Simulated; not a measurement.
# How long does HSE06 take for CeO2?

The system is a crystal of composition CeO2. A run at the HSE06 level (3 atoms, 6×6×6 k mesh) finished in 35 s, on 2 threads of an Arm Neoverse V2. Every run below took under a minute.

Cell: 3 atoms, space group Fm-3m, edges of 3.864 Å, angles of 60°, 13.60 Å³ per atom. Single points with forces, stress, populations and fields on a grid, run with an electronic-structure code. Settings: no spin polarisation. Each run used 2 threads of an Arm Neoverse V2.
- PBE (plane waves to 420 eV with PAW; 10×10×10 mesh; also bands on a path, DOS and Bader charges): 18 s; gap 1.92 eV, pressure 0.0 GPa
- r²SCAN (plane waves to 500 eV with PAW; 10×10×10 mesh): 14 s; gap 2.18 eV, pressure −2.7 GPa
- HSE06 (plane waves to 420 eV with PAW; 6×6×6 mesh): 35 s; gap 3.59 eV, pressure −7.4 GPa

No ratio to PBE is drawn for r²SCAN or HSE06, since the runs differ in settings.

The HSE06 run was launched with `dft run input.yaml --threads 2 --pin off --max-ram 2662MiB --backend cpu --events-out ev --progress --plain --runs-dir out`.

Times are wall-clock times, each measured once on a shared host, where other jobs can slow it. The times of the program are those of a development build of December 2026. Gaps are read on the k mesh, which can miss the band edges. Results belong to these settings; their convergence is not shown here.
